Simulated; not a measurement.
# How long does PBE0 take for SiH2F4?

SiH2F4 has 7 atoms, and is taken here as neutral and with spin multiplicity 1. A geometry optimisation at the PBE0-D4/def2-SVP level (84 basis functions) finished in 9.4 s, on 2 threads of an Arm Neoverse V2. Every run below took under ten seconds.

Neighbour distances at the start: Si–F 1.59 Å, H–H 0.72 Å. No bond of normal length joins SiF4 and H2, which come within 2.13 Å. Geometry optimisation, computed with an electronic-structure code. Settings: def2-SVP (84 functions). PBE0-D4 took 9.4 s on 2 threads of an Arm Neoverse V2. Result: energy −689.37092 hartree.

Neighbour distances at the start: Si–F 1.59 Å, H–H 0.73 Å. No bond of normal length joins SiF4 and H2, which come within 2.12 Å. Geometry optimisation, computed with an electronic-structure code. Settings: def2-SVP (84 functions). LDA took 6.0 s on 2 threads of an Intel Xeon Platinum 8488C (Sapphire Rapids). Result: energy −686.15554 hartree, dipole 0.04 D.

The PBE0-D4 run was launched with `dft run input.yaml --threads 2 --pin off --max-ram 3072MiB --backend cpu --events-out ev --progress --plain --runs-dir out`.

Times are wall-clock times, each measured once on a host shared with other jobs, which makes it rough. The times of the program are those of a development build of December 2026. Unless noted, its times include a search for a lower state from other starts. The results hold for the settings shown, and need not be converged.
